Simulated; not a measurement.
# C2H8GeO2 at 2 levels of theory: results, times and hardware

C2H8GeO2 (SMILES [CH3][Ge]([CH3])([OH])[OH]) has 13 atoms, and is taken here as neutral and with spin multiplicity 3, which need not be its ground state. A run at the B3LYP/def2-TZVPD level (280 basis functions) took 26 s, on 4 threads of an Intel Xeon 6975P-C (Granite Rapids).

Neighbour distances: Ge–O 1.79 Å, Ge–C 1.94 Å, O–H 0.96 Å, C–H 1.09 Å. Single points, computed with an electronic-structure code. Settings: unrestricted. Each one ran with 4 threads of an Intel Xeon 6975P-C (Granite Rapids).

| Method | Basis | Energy (hartree) | Wall time | Notes |
| --- | --- | --- | --- | --- |
| B3LYP | def2-TZVPD (280 functions) | −2308.47202 | 26 s |  |
| r²SCANh | cc-pVDZ (123 functions) | −2308.09720 | 17 s | density fitting |

No cost ratio is given, since the runs differ in settings.

The B3LYP/def2-TZVPD run was launched with `dft run in.yaml --threads 4 --pin off --events-out ev --progress --plain --max-ram 11315MiB`.

Times are wall-clock times, each measured once on a shared host, where other jobs can slow it. The program was a development build of December 2026, and later builds may differ in speed. Unless noted, its times include a search for a lower state from other starts. The results hold for the settings shown, and need not be converged.
